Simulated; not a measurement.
# The cost of calculations on Pb3

Pb3 has 3 atoms, and is taken here as neutral and with spin multiplicity 5, which need not be its ground state. A run at the RPA@PBE/def2-TZVP level (150 basis functions) finished in 6.0 s, on 4 threads of an Arm Neoverse V2, building on an earlier run.

Neighbour distances: Pb–Pb 3.12 to 3.46 Å. Single points, run with an electronic-structure code. Settings: def2-TZVP (150 functions); unrestricted; no search from other starts; core potential; started from an earlier run. Hardware for each run: 4 threads of an Arm Neoverse V2.

| Method | Energy (hartree) | Correlation energy (hartree) | Wall time | Notes |
| --- | --- | --- | --- | --- |
| PBE-D4 | −578.74682 | – | 2.4 s |  |
| revPBE-D4 | −578.89615 | – | 2.3 s |  |
| r²SCAN-D4 | −578.91765 | – | 6.0 s |  |
| CAM-B3LYP-D4 | −578.53269 | – | 10 s |  |
| HSE06-D4 | −578.64673 | – | 4.1 s |  |
| PBE0-D4 | −578.64746 | – | 5.5 s |  |
| B2PLYP | −577.95815 | – | 6.5 s | 12 frozen orbitals |
| MP2 | −576.68117 | −1.12864 | 7.5 s | 12 frozen orbitals |
| RPA@PBE | −576.92160 | −1.42427 | 6.0 s | 12 frozen orbitals |

No ratio to PBE-D4 is drawn for the higher levels, because of a start from an earlier run. ⟨S²⟩ of the unrestricted determinant reaches 6.36, against 6.00 for a pure spin state.

The RPA@PBE run was launched with `dft run in.yaml --threads 4 --pin off --events-out ev --progress --plain --max-ram 3916MiB`.

Times are wall-clock times, each measured once on a shared host, where other jobs can slow it. The program was a development build of December 2026, and later builds may differ in speed. Results belong to these settings; their convergence is not shown here.
